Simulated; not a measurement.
# The cost of calculations on Zr7NbO16

The system is a supercell of composition Zr7NbO16 with a charge of +1 per cell. A run at the HSE06 level (24 atoms, 1×1×1 shifted k mesh) needed 17 s, on one NVIDIA H100 GPU and 2 threads of an AMD EPYC 7R13 (Zen 3), building on an earlier run. Every run below took under a minute.

Cell: 24 atoms, edges of 7.511, 6.818 and 7.376 Å, angles of 63.8°, 65.7° and 61.7°, 12.02 Å³ per atom. Single points with forces, run with an electronic-structure code. Settings: a 1×1×1 shifted k mesh; no spin polarisation. Each one ran with one NVIDIA H100 GPU and 2 threads of an AMD EPYC 7R13 (Zen 3).

| Method | Basis | Gap (eV) | Largest force (eV/Å) | Wall time | Notes |
| --- | --- | --- | --- | --- | --- |
| PBE | PAW (an earlier set), 550 eV | 3.35 | 0.008 | 12 s |  |
| r²SCAN | PAW (an earlier set), 500 eV | 3.74 | 0.137 | 8.6 s |  |
| HSE06 | PAW (an earlier set), 420 eV | 4.86 | 0.402 | 17 s | started from an earlier run; also populations and analysis of states |

No ratio to PBE is drawn for r²SCAN or HSE06, since the runs differ in settings.

Times are wall-clock times, each measured once on a shared host, where other jobs can slow it. Other jobs may have used the GPU too. The times of the program are those of a development build of December 2026. Gaps lie between the cell's highest filled and lowest empty level on the k mesh. The 1×1×1 mesh is coarse, and a denser one would cost more. Results belong to these settings; their convergence is not shown here.
